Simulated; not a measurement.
# C2HAlClFO: results and run times by method

C2HAlClFO (SMILES O[C]1=[C](Cl)[Al]1[F]) has 7 atoms, and is taken here as neutral and with spin multiplicity 1. A run at the CCSD(T)/def2-TZVPP level (222 basis functions) finished in 1.7 min, on 4 threads of an Arm Neoverse V1. Every run below took under five minutes.

Neighbour distances include: C–Cl 1.72 Å, Al–F 1.64 Å, Al–C 1.84 to 1.86 Å, C–O 1.33 Å. Single points, run with an electronic-structure code. Each run used 4 threads of an Arm Neoverse V1.

| Method | Basis | Energy (hartree) | Correlation energy (hartree) | HOMO–LUMO gap (eV) | Dipole (D) | Wall time | Notes |
| --- | --- | --- | --- | --- | --- | --- | --- |
| LDA | def2-TZVPP (222 functions) | −950.26978 | – | 3.78 | – | 1.1 s |  |
| BLYP-D4 | def2-TZVPP (222 functions) | −954.63192 | – | 3.70 | – | 1.9 s |  |
| B97M-V | def2-TZVPP (222 functions) | −954.42254 | – | 4.23 | – | 7.5 s |  |
| r²SCAN-D4 | def2-TZVPP (222 functions) | −954.48156 | – | 4.41 | 0.35 | 4.5 s | also forces |
| HSE06-D4 | def2-TZVPP (222 functions) | −954.10407 | – | 5.00 | – | 3.0 s |  |
| PBE0-D4 | def2-TZVPP (222 functions) | −954.12889 | – | 5.77 | – | 2.8 s |  |
| r²SCANh-D4 | def2-TZVPP (222 functions) | −954.46191 | – | 5.11 | – | 4.9 s |  |
| B2PLYP | def2-TZVPP (222 functions) | −954.24551 | – | – | – | 4.7 s | 14 frozen orbitals |
| MP2 | def2-QZVPP (398 functions) | −953.33806 | −1.13757 | – | – | 16 s | 14 frozen orbitals |
| RPA@PBE | def2-TZVPP (222 functions) | −953.71396 | −1.61980 | – | – | 6.0 s | 14 frozen orbitals |
| CCSD(T) | def2-TZVPP (222 functions) | −953.28359 | −1.11418 | – | – | 1.7 min | 14 frozen orbitals |

On like hardware and at like settings, B2PLYP/def2-TZVPP took about 4.1 times as long as LDA/def2-TZVPP, RPA@PBE/def2-TZVPP about 5.2 times and CCSD(T)/def2-TZVPP about 88 times. No ratio to LDA/def2-TZVPP is drawn for r²SCAN-D4/def2-TZVPP or MP2/def2-QZVPP, since the runs differ in settings.

Each time is the wall time of a single run on a host shared with other jobs, which makes it rough. The times of the program are those of a development build of December 2026. Unless noted, its times include a search for a lower state from other starts. Results belong to these settings; their convergence is not shown here.
